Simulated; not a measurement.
# C16H27Cl7: results and run times by method

C16H27Cl7 has 50 atoms, and is taken here with a charge of −1 and with spin multiplicity 2. A run at the PBE0-D4/def2-TZVP level (917 basis functions) finished in 31 s, on one NVIDIA H100 GPU and 2 threads of an AMD EPYC 7R13 (Zen 3). Every run below took under a minute.

Neighbour distances: C–Cl 1.83 to 1.85 Å, C–C 1.52 to 1.54 Å, C–H 1.11 Å. Single points, computed with an electronic-structure code. Settings: def2-TZVP (917 functions); unrestricted; no search from other starts; density fitting. Each run used one NVIDIA H100 GPU and 2 threads of an AMD EPYC 7R13 (Zen 3).

| Method | Energy (hartree) | Wall time | Notes |
| --- | --- | --- | --- |
| PBE-D4 | −3845.58597 | 18 s | started from an earlier run |
| PBE0-D4 | −3845.91447 | 31 s |  |
| r²SCANh-D4 | −3847.08056 | 34 s | started from an earlier run |

No ratio to PBE-D4 is drawn for PBE0-D4 or r²SCANh-D4, because of different settings or a start from an earlier run. The highest filled level lies above zero in at least one run, where the extra charge is then held only by the finite basis.

The PBE0-D4 run was launched with `dft run in.yaml --threads 2 --pin off --events-out ev --progress --plain --max-ram 32768MiB --backend cuda --devices 0, --max-vram 18GiB`.

Each time is the wall time of a single run on a shared host, where other jobs can slow it. Other jobs may have used the GPU too. The program was a development build of December 2026, and later builds may differ in speed. The results hold for the settings shown, and need not be converged.
